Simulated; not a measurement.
How long does CCSD(T) take for SnH2SO?

SnH2SO (SMILES [O]1[S][SnH2]1) has 5 atoms, and is taken here as neutral and with spin multiplicity 1. A run at the CCSD(T)/def2-TZVPP level (151 basis functions) needed 27 s, on 2 threads of an AMD EPYC 7R32. Every run below took under a minute.

Neighbour distances: Sn–S 2.31 Å, Sn–O 2.01 Å, S–O 1.74 Å, Sn–H 1.69 Å. Single points, run with an electronic-structure code. Settings: def2-TZVPP (151 functions); core potential. Each one ran with 2 threads of an AMD EPYC 7R32.

Method     Energy (hartree)  Correlation energy (hartree)  HOMO–LUMO gap (eV)  Wall time  Notes
PBE-D4     −688.66636        –                             –                   1.4 s
r²SCAN-D4  −688.92751        –                             –                   2.7 s
B3LYP-D4   −689.00405        –                             –                   1.8 s
PBE0-D4    −688.69659        –                             4.07                1.9 s
ωB97M-V    −688.81409        –                             –                   6.0 s
CCSD(T)    −687.66440        −0.78202                      –                   27 s       10 frozen orbitals

At the same numerical settings on the same kind of machine, r²SCAN-D4 took about 2.0 times as long as PBE-D4, ωB97M-V about 4.5 times and CCSD(T) about 20 times.

The CCSD(T) run was launched with:
    dft run in.yaml --threads 2 --pin off --events-out ev --progress --plain --max-ram 4352MiB

Each time is the wall time of a single run on a shared host, where other jobs can slow it. The program was a development build of December 2026, and later builds may differ in speed. Unless noted, its times include a search for a lower state from other starts. The results hold for the settings shown, and need not be converged.
